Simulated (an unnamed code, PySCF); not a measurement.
# Timings for CH5Si: PBE, CCSD(T) and more

CH5Si has 7 atoms, and is taken here with a charge of +1 and with spin multiplicity 1. A run at the CCSD(T)/def2-TZVP level (98 basis functions) took 18 s in the unnamed code, on 1 thread of an Intel Xeon Platinum 8488C (Sapphire Rapids).

Neighbour distances: Si–C 1.84 Å, Si–H 1.49 Å, C–H 1.09 Å. Single points, computed with the unnamed code.

| Method | Basis | Energy (hartree) | Correlation energy (hartree) | Wall time | Hardware | Notes |
| --- | --- | --- | --- | --- | --- | --- |
| PBE | STO-3G (19 functions) | −326.19207 | – | 1.2 s | 1 thread, Arm Neoverse V1 |  |
| revPBE | STO-3G (19 functions) | −326.35031 | – | 1.2 s | 1 thread, Arm Neoverse V1 |  |
| r²SCAN | STO-3G (19 functions) | −326.36778 | – | 2.6 s | 1 thread, Arm Neoverse V1 |  |
| HF | STO-3G (19 functions) | −325.60004 | – | 0.12 s | 1 thread, Arm Neoverse V1 |  |
| HSE06 | STO-3G (19 functions) | −326.23649 | – | 1.5 s | 1 thread, Arm Neoverse V1 |  |
| PBE0 | STO-3G (19 functions) | −326.24553 | – | 1.2 s | 1 thread, Arm Neoverse V1 |  |
| ωB97M-V | STO-3G (19 functions) | −326.41975 | – | 21 s | 1 thread, Arm Neoverse V1 |  |
| B2PLYP | STO-3G (19 functions) | −326.19984 | – | 1.7 s | 1 thread, Arm Neoverse V1 | 6 frozen orbitals |
| MP2 | STO-3G (19 functions) | −325.68368 | −0.08364 | 0.12 s | 1 thread, Arm Neoverse V1 | 6 frozen orbitals |
| RPA@PBE | STO-3G (19 functions) | −325.79196 | −0.22478 | 2.0 s | 1 thread, Arm Neoverse V1 | 6 frozen orbitals |
| CCSD(T) | STO-3G (19 functions) | −325.72334 | −0.12330 | 0.16 s | 1 thread, Arm Neoverse V1 | 6 frozen orbitals |
| CCSD(T) | def2-TZVP (98 functions) | −329.66104 | −0.29559 | 18 s | 1 thread, Intel Xeon Platinum 8488C (Sapphire Rapids) | 6 frozen orbitals |
| CCSDT | STO-3G (19 functions) | −325.72409 | −0.12405 | 0.32 s | 1 thread, Arm Neoverse V1 | 6 frozen orbitals |
| CCSDT(Q) | STO-3G (19 functions) | −325.72419 | −0.12415 | 0.36 s | 1 thread, Arm Neoverse V1 | 6 frozen orbitals |
| CCSDTQ | STO-3G (19 functions) | −325.72419 | −0.12415 | 5.1 s | 1 thread, Arm Neoverse V1 | 6 frozen orbitals |
| full CI | STO-3G (19 functions) | −325.72419 | – | 15 s | 1 thread, Arm Neoverse V1 | 6 frozen orbitals |

With matching settings and hardware, B2PLYP/STO-3G took about 1.4 times as long as PBE/STO-3G, RPA@PBE/STO-3G about 1.6 times and full CI/STO-3G about 12 times. No ratio to PBE/STO-3G is drawn for some of the others, because of different hardware or settings or a very short run. CCSDTQ/STO-3G lies 0.85 millihartree below CCSD(T)/STO-3G.

The geometry is the same as above. Single points, computed with PySCF 2.14.0. Settings: STO-3G (19 functions).

| Method | Energy (hartree) | Correlation energy (hartree) | HOMO–LUMO gap (eV) | Notes |
| --- | --- | --- | --- | --- |
| PBE | −326.19207 | – | 1.92 |  |
| r²SCAN | −326.36778 | – | 2.40 |  |
| B3LYP | −326.42594 | – | 3.75 |  |
| B2PLYP | −326.19984 | – | – | 6 frozen orbitals |
| MP2 | −325.68368 | −0.08364 | – | 6 frozen orbitals |
| CISD | −325.71398 | −0.11394 | – | 6 frozen orbitals |
| CCSD(T) | −325.72334 | −0.12330 | – | 6 frozen orbitals |
| CCSDTQ | −325.72419 | −0.12415 | – | 6 frozen orbitals |

CCSDTQ lies 0.85 millihartree below CCSD(T).

The CCSD(T)/def2-TZVP run was launched with `dft run molecule.yaml --threads 1 --pin off --max-ram 2610MiB --events-out events.jsonl --progress --plain --runs-dir runs`.

Times are wall-clock times, each measured once on a host shared with other jobs, which makes it rough. The times of the unnamed code are those of a development build of December 2026. Unless noted, its times include a search for a lower state from other starts. The results hold for the settings shown, and need not be converged.
